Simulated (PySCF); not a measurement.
# How long does PBE0 take for C10H15F?

C10H15F (SMILES FC12CC3CC(CC(C3)C1)C2) has 26 atoms, and is taken here as neutral and with spin multiplicity 1. An NMR calculation at the PBE0/pcSseg-1 level (262 basis functions) took 45 s in PySCF, on 2 threads of an Intel Xeon Platinum 8375C (Ice Lake). Every run below took under five minutes.

Neighbour distances: C–F 1.39 Å, C–C 1.52 to 1.53 Å, C–H 1.10 Å. NMR calculations, computed with PySCF 2.14.0 (with in-house routines). Settings: pcSseg-1 (262 functions); density fitting. Each run used 2 threads of an Intel Xeon Platinum 8375C (Ice Lake).

| Method | Mean C shielding (ppm) | Mean H shielding (ppm) | HOMO–LUMO gap (eV) | Wall time | Notes |
| --- | --- | --- | --- | --- | --- |
| PBE0 | 140.5 | 29.59 | 8.93 | 45 s | also field gradients |
| ωB97X-D | 141.3 | 29.77 | 12.61 | 62 s |  |

No cost ratio is given, since the runs differ in settings.

Times are wall-clock times, each measured once on a host shared with other jobs, which makes it rough. The results hold for the settings shown, and need not be converged.
